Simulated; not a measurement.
# The cost of calculations on In6

In6 has 6 atoms, and is taken here as neutral and with spin multiplicity 1. A run at the PBE0-D4/def2-TZVPD level (336 basis functions) needed 21 s, on 4 threads of an Arm Neoverse V2. Every run below took under a minute.

Neighbour distances: In–In 2.87 to 3.23 Å. Single points, run with an electronic-structure code. Settings: def2-TZVPD (336 functions); no search from other starts; core potential. Each one ran with 4 threads of an Arm Neoverse V2.

| Method | Energy (hartree) | HOMO–LUMO gap (eV) | Wall time | Notes |
| --- | --- | --- | --- | --- |
| PBE-D4 | −1141.04884 | 0.05 | 9.5 s | started from an earlier run |
| r²SCAN-D4 | −1141.42249 | 0.20 | 15 s | started from an earlier run |
| PBE0-D4 | −1141.00688 | 1.11 | 21 s |  |

No ratio to PBE-D4 is drawn for r²SCAN-D4 or PBE0-D4, because of different settings or a start from an earlier run.

The PBE0-D4 run was launched with `dft run in.yaml --threads 4 --pin off --events-out ev --progress --plain --max-ram 6963MiB`.

Each time is the wall time of a single run on a shared host, where other jobs can slow it. The program was a development build of December 2026, and later builds may differ in speed. Results belong to these settings; their convergence is not shown here.
